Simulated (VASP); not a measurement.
# Mg7ZnO8 at 2 levels of theory: results, times and hardware

The system is a periodic cell of composition Mg7ZnO8. A run at the HSE06 level (64 atoms, 1×1×1 k mesh) needed 23 min in VASP, with 1 MPI rank on a virtual AMD Turin.

Cell: 64 atoms, space group Pmma, edges of 8.441 Å, angles of 90°, 9.40 Å³ per atom. Single points with forces and stress, computed with VASP 6.6.1. Settings: plane waves to 520 eV with PAW (Mg, O, Zn); no spin polarisation.

| Method | k mesh | Gap (eV) | Pressure (GPa) | Largest force (eV/Å) | Wall time | Hardware | Notes |
| --- | --- | --- | --- | --- | --- | --- | --- |
| PBEsol | 1×1×1 shifted | 4.61 | −0.3 | 0.055 | 16 min | 1 MPI rank, AMD EPYC 7R43 (Zen 3) | symmetry off |
| HSE06 | 1×1×1 | 5.45 | −1.4 | 0.082 | 23 min | 1 MPI rank, virtual AMD Turin | PRECFOCK = Fast |

No ratio is drawn from the two times, since the runs differ in hardware and settings. The time of HSE06 includes a first step with PBE, which took 4.4 min. A busy host probably lengthened the run of HSE06.

Each step of the HSE06 run was launched with `mpirun -np 1 vasp_gam > vasp.out`.

Each time is the wall time of a single run on a shared host, where other jobs can slow it. Gaps are read on the k mesh, which can miss the band edges. The 1×1×1 mesh is coarse, and a denser one would cost more. Results belong to these settings; their convergence is not shown here.
